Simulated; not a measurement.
The cost of calculations on HfSiO4

The system is a crystal of composition HfSiO4. A run at the HSE06 level (12 atoms, 4×4×2 k mesh) needed 39 s, on one NVIDIA H100 GPU and 2 threads of an AMD EPYC 7R13 (Zen 3).

Cell: 12 atoms, space group C2/m, edges of 5.515, 5.515 and 7.371 Å, angles of 109.7°, 109.7° and 39.7°, 11.14 Å³ per atom. Single points with forces, stress and bands on a path, run with an electronic-structure code. Settings: no spin polarisation. Each run used one NVIDIA H100 GPU and 2 threads of an AMD EPYC 7R13 (Zen 3).

Method  Basis        k mesh  Gap (eV)  Pressure (GPa)  Largest force (eV/Å)  Wall time  Notes
PBE     PAW, 420 eV  8×8×4   4.33      6.1             0.228                 4.3 s      also fields on a grid
r²SCAN  PAW, 500 eV  8×8×4   4.81      0.0             0.001                 4.0 s
HSE06   PAW, 420 eV  4×4×2   5.98      −0.4            0.118                 39 s       also fields on a grid
PBE0    PAW, 420 eV  4×4×2   6.75      −0.4            0.118                 39 s       also fields on a grid

No ratio to PBE is drawn for r²SCAN, HSE06 or PBE0, since the runs differ in settings.

Starting cell: 12 atoms, space group C2/m, edges of 5.574, 5.574 and 7.430 Å, angles of 109.7°, 109.7° and 39.6°, 11.46 Å³ per atom. Relaxation of cell and atoms, run with an electronic-structure code. Settings: plane waves to 500 eV with PAW; a 6×6×4 k mesh; no spin polarisation. r²SCAN took 16 s on one NVIDIA H100 GPU and 2 threads of an AMD EPYC 7R13 (Zen 3). Result: relaxed volume 11.14 Å³/atom, gap 4.82 eV.

Times are wall-clock times, each measured once on a shared host, where other jobs can slow it. Other jobs may have used the GPU too. The times of the program are those of a development build of December 2026. Gaps are read on the k mesh, which can miss the band edges. The results hold for the settings shown, and need not be converged.
